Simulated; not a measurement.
How long does HSE06 take for In4SbN3?

The system is a crystal of composition In4SbN3. A run at the HSE06 level (8 atoms, 4×4×4 k mesh) took 4.7 min, on 4 threads of an Intel Xeon at 2.5 GHz (Skylake/Cascade Lake). Every run below took under five minutes.

Cell: 8 atoms, space group P-43m, edges of 5.393 Å, angles of 90°, 19.61 Å³ per atom. Single points with forces, stress and bands on a path, computed with an electronic-structure code. Settings: no spin polarisation. Each run used 4 threads of an Intel Xeon at 2.5 GHz (Skylake/Cascade Lake).

Method  Basis        k mesh  Gap (eV)  Pressure (GPa)  Largest force (eV/Å)  Wall time
PBE     PAW, 420 eV  6×6×6   none      3.0             0.215                 16 s
r²SCAN  PAW, 500 eV  6×6×6   none      0.0             0.059                 19 s
HSE06   PAW, 420 eV  4×4×4   none      −0.8            0.141                 4.7 min

No ratio to PBE is drawn for r²SCAN or HSE06, since the runs differ in settings.

Starting cell: 8 atoms, space group P-43m, edges of 5.452 Å, angles of 90°, 20.26 Å³ per atom. Relaxation of cell and atoms, computed with an electronic-structure code. Settings: plane waves to 500 eV with PAW; a 4×4×4 k mesh; no spin polarisation. r²SCAN took 42 s on 4 threads of an Intel Xeon at 2.5 GHz (Skylake/Cascade Lake). Result: relaxed volume 19.61 Å³/atom, no gap.

The HSE06 run was launched with:
    dft run input.yaml --threads 4 --pin off --max-ram 6451MiB --backend cpu --events-out ev --progress --plain --runs-dir out

Each time is the wall time of a single run on a host shared with other jobs, which makes it rough. The times of the program are those of a development build of December 2026. The results hold for the settings shown, and need not be converged.
